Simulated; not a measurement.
# Timings for Zr2Si62: PBE, HSE06 and more

The system is a supercell of composition Zr2Si62. A run at the HSE06 level (64 atoms, 1×1×1 shifted k mesh) finished in 11 s, on one NVIDIA GB200 GPU and 8 threads of an Arm Neoverse V2. Every run below took under a minute.

Cell: 64 atoms, edges of 10.866 Å, angles of 90°, 20.04 Å³ per atom. Single points with forces, populations and analysis of states, computed with an electronic-structure code. Settings: a 1×1×1 shifted k mesh; no spin polarisation; symmetry off.

| Method | Basis | Gap (eV) | Largest force (eV/Å) | Wall time | Hardware |
| --- | --- | --- | --- | --- | --- |
| PBE | PAW, 420 eV | 0.64 | 0.108 | 7.0 s | 1 × NVIDIA H100 + 2 threads, AMD EPYC 7R13 (Zen 3) |
| r²SCAN | PAW, 500 eV | 0.77 | 0.371 | 3.2 s | 1 × NVIDIA GB200 + 8 threads, Arm Neoverse V2 |
| HSE06 | PAW, 420 eV | 1.07 | 0.336 | 11 s | 1 × NVIDIA GB200 + 8 threads, Arm Neoverse V2 |

No ratio to PBE is drawn for r²SCAN or HSE06, since the runs differ in hardware or settings. From PBE to HSE06 the gap goes from 0.64 to 1.07 eV.

The HSE06 run was launched with `dft run in.yaml --threads 8 --pin off --max-ram 118750MiB --runs-dir r --events-out ev --progress --plain --backend cuda --devices 0, --max-vram 170GiB`.

Each time is the wall time of a single run on a host shared with other jobs, which makes it rough. Other jobs may have used the GPU too. The program was a development build of December 2026, and later builds may differ in speed. Gaps lie between the cell's highest filled and lowest empty level on the k mesh. Results belong to these settings; their convergence is not shown here.
